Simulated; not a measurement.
# Timings for GaPNH4F: r²SCAN, CCSD(T) and more

GaPNH4F (SMILES [NH2][Ga]([F])[PH2]) has 8 atoms, and is taken here as neutral and with spin multiplicity 1. A run at the CCSD(T)/def2-SVP level (98 basis functions) finished in 5.4 s, on 2 threads of an Arm Neoverse V2. Every run below took under ten seconds.

Neighbour distances include: Ga–P 2.30 Å, Ga–F 1.76 Å, Ga–N 1.80 Å, P–H 1.43 Å. Single points, run with an electronic-structure code. Each one ran with 2 threads of an Arm Neoverse V2.

| Method | Basis | Energy (hartree) | Correlation energy (hartree) | HOMO–LUMO gap (eV) | Dipole (D) | Wall time | Notes |
| --- | --- | --- | --- | --- | --- | --- | --- |
| PBE0 | def2-TZVPD (210 functions) | −2422.82887 | – | 6.81 | 2.74 | 6.0 s | also forces |
| MP2 | def2-TZVPP (208 functions) | −2421.21778 | −0.84912 | – | – | 3.3 s | 16 frozen orbitals |
| CCSD(T) | def2-SVP (98 functions) | −2420.53803 | −0.73405 | – | – | 5.4 s | 16 frozen orbitals |

No ratio to PBE0/def2-TZVPD is drawn for MP2/def2-TZVPP or CCSD(T)/def2-SVP, since the runs differ in settings.

Another geometry was used too. Neighbour distances include: Ga–P 2.33 Å, Ga–F 1.78 Å, Ga–N 1.85 Å, P–H 1.40 Å. Single point, run with an electronic-structure code. Settings: def2-SVP (98 functions); no search from other starts. r²SCAN-D4 took 1.4 s on 2 threads of an Arm Neoverse V2. Result: energy −2422.70256 hartree.

The CCSD(T)/def2-SVP run was launched with `dft run input.yaml --threads 2 --pin off --max-ram 4350MiB --events-out events.jsonl --progress --plain --runs-dir runs`.

Each time is the wall time of a single run on a shared host, where other jobs can slow it. The program was a development build of December 2026, and later builds may differ in speed. Unless noted, its times include a search for a lower state from other starts. The results hold for the settings shown, and need not be converged.
